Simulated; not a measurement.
# Timings for In3H3O6: PBE, RPA@PBE and more

In3H3O6 has 12 atoms, and is taken here as neutral and with spin multiplicity 1. A run at the RPA@PBE/def2-SVP level (177 basis functions) needed 8.0 s, on 4 threads of an Arm Neoverse V1, building on an earlier run. Every run below took under a minute.

Neighbour distances: In–In 3.38 to 3.48 Å, In–O 2.05 to 2.37 Å, O–O 1.48 to 1.55 Å, O–H 0.97 to 1.01 Å. Single points, computed with an electronic-structure code. Settings: no search from other starts; core potential; started from an earlier run. Each run used 4 threads of an Arm Neoverse V1.
- PBE-D4 (def2-SVP, 177 functions): 2.9 s; energy −1022.77646 hartree, HOMO–LUMO gap 2.49 eV
- r²SCAN-D4 (def2-TZVP, 354 functions): 14 s; energy −1023.78292 hartree, HOMO–LUMO gap 3.03 eV
- PBE0-D4 (def2-SVP, 177 functions): 4.7 s; energy −1022.72529 hartree, HOMO–LUMO gap 4.96 eV
- MP2 (def2-SVP, 177 functions; 18 frozen orbitals): 4.9 s; energy −1019.52163 hartree, correlation energy −1.38956 hartree
- RPA@PBE (def2-SVP, 177 functions; 18 frozen orbitals): 8.0 s; energy −1020.10927 hartree, correlation energy −2.13117 hartree

No ratio to PBE-D4/def2-SVP is drawn for the higher levels, because of different settings or a start from an earlier run.

The RPA@PBE/def2-SVP run was launched with `dft run in.yaml --threads 4 --pin off --events-out ev --progress --plain --max-ram 4787MiB`.

Each time is the wall time of a single run on a shared host, where other jobs can slow it. The program was a development build of December 2026, and later builds may differ in speed. The results hold for the settings shown, and need not be converged.
